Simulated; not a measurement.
# The cost of calculations on CH2F2N2

CH2F2N2 (SMILES NN=C(F)F) has 7 atoms, and is taken here as neutral and with spin multiplicity 3, which need not be its ground state. A run at the PBE0/def2-TZVPD level (209 basis functions) took 39 s, on 1 thread of an AMD EPYC (Zen 3). Every run below took under a minute.

Neighbour distances: C–F 1.31 to 1.33 Å, N–N 1.37 Å, C–N 1.25 Å, N–H 1.02 Å. Single point, run with an electronic-structure code. Settings: def2-TZVPD (209 functions); unrestricted. PBE0 took 39 s on 1 thread of an AMD EPYC (Zen 3). Result: energy −348.07367 hartree.

Another geometry was used too. Neighbour distances: C–F 1.32 to 1.35 Å, N–N 1.35 Å, C–N 1.24 Å, N–H 1.01 to 1.02 Å. Single point, computed with an electronic-structure code. Settings: def2-SVP (80 functions); unrestricted; no search from other starts. r²SCAN-D4 took 9.9 s on 1 thread of an AMD EPYC (Zen 3). Result: energy −347.84414 hartree.

The PBE0/def2-TZVPD run was launched with `dft run input.yaml --threads 1 --pin off --max-ram 2610MiB --events-out events.jsonl --progress --plain --runs-dir runs`.

Each time is the wall time of a single run on a shared host, where other jobs can slow it. The program was a development build of December 2026, and later builds may differ in speed. Unless noted, its times include a search for a lower state from other starts. The results hold for the settings shown, and need not be converged.
